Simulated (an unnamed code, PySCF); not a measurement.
# How long does PBE0 take for C3H11GeNSi?

C3H11GeNSi (SMILES [GeH3][NH][SiH2]C1CC1) has 17 atoms, and is taken here as neutral and with spin multiplicity 1. An NMR calculation at the PBE0/pcSseg-1 level (188 basis functions) needed 27 s in PySCF, on 1 thread of an Arm Neoverse V1.

Neighbour distances include: Ge–N 1.81 Å, Si–N 1.73 Å, Si–C 1.88 Å, C–C 1.49 to 1.50 Å. Single points, run with the unnamed code. Each one ran with 4 threads of an Arm Neoverse V1.

| Method | Basis | Energy (hartree) | Notes |
| --- | --- | --- | --- |
| r²SCAN-D4 | def2-SVP (161 functions) | −2541.55743 | no search from other starts |
| HF | STO-3G (58 functions) | −2509.74869 |  |

Another geometry was used too. Neighbour distances include: Ge–N 1.82 Å, Si–N 1.73 Å, Si–C 1.88 Å, C–C 1.49 to 1.50 Å. NMR calculation with field gradients, computed with PySCF 2.14.0 (with in-house routines). Settings: pcSseg-1 (188 functions); density fitting. PBE0 took 27 s on 1 thread of an Arm Neoverse V1. Result: mean C shielding 186.1 ppm, mean H shielding 29.52 ppm, HOMO–LUMO gap 7.61 eV.

The r²SCAN-D4/def2-SVP run was launched with `dft run input.yaml --threads 4 --pin off --max-ram 7830MiB --events-out events.jsonl --progress --plain --runs-dir runs`.

Each time is the wall time of a single run on a host shared with other jobs, which makes it rough. The results hold for the settings shown, and need not be converged.
